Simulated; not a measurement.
# Timings for CHClFSi2: HF and r²SCAN

CHClFSi2 (SMILES F[Si](Cl)=C=[SiH]) has 6 atoms, and is taken here as neutral and with spin multiplicity 2. A run at the r²SCAN-D4/def2-SVP level (87 basis functions) took 4.2 s, on 2 threads of an Arm Neoverse V2. Every run below took under ten seconds.

Neighbour distances: Si–Cl 2.03 Å, Si–F 1.61 Å, Si–C 1.75 to 1.78 Å, Si–H 1.48 Å. Single points, computed with an electronic-structure code. Settings: unrestricted. Each one ran with 2 threads of an Arm Neoverse V2.

| Method | Basis | Energy (hartree) | Wall time | Notes |
| --- | --- | --- | --- | --- |
| r²SCAN-D4 | def2-SVP (87 functions) | −1177.10971 | 4.2 s | no search from other starts |
| HF | STO-3G (38 functions) | −1161.66912 | 0.90 s |  |

No ratio is drawn from the two times, since the runs differ in settings. ⟨S²⟩ of the unrestricted determinant reaches 2.12, against 0.75 for a pure spin state.

The r²SCAN-D4/def2-SVP run was launched with `dft run input.yaml --threads 2 --pin off --max-ram 4350MiB --events-out events.jsonl --progress --plain --runs-dir runs`.

Each time is the wall time of a single run on a shared host, where other jobs can slow it. The times of the program are those of a development build of December 2026. Unless noted, its times include a search for a lower state from other starts. The results hold for the settings shown, and need not be converged.
